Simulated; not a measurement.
What HF and r²SCAN cost for CH8N3V

CH8N3V has 13 atoms, and is taken here as neutral and with spin multiplicity 1. A run at the r²SCAN-D4/def2-SVP level (127 basis functions) needed 3.9 s, on 2 threads of an Arm Neoverse V2.

Neighbour distances: V–N 1.60 to 2.22 Å, V–C 1.82 Å, N–H 1.02 Å, C–H 1.09 to 1.10 Å. Single points, computed with an electronic-structure code. Each run used 2 threads of an Arm Neoverse V2.

Method     Basis                     Energy (hartree)  HOMO–LUMO gap (eV)  Wall time  Notes
r²SCAN-D4  def2-SVP (127 functions)  −1150.76960       3.18                3.9 s      no search from other starts
HF         STO-3G (46 functions)     −1136.36400       –                   0.40 s

No ratio is drawn from the two times, since the runs differ in settings.

The r²SCAN-D4/def2-SVP run was launched with:
    dft run input.yaml --threads 2 --pin off --max-ram 6090MiB --events-out events.jsonl --progress --plain --runs-dir runs

Each time is the wall time of a single run on a host shared with other jobs, which makes it rough. The times of the program are those of a development build of December 2026. Unless noted, its times include a search for a lower state from other starts. The results hold for the settings shown, and need not be converged.
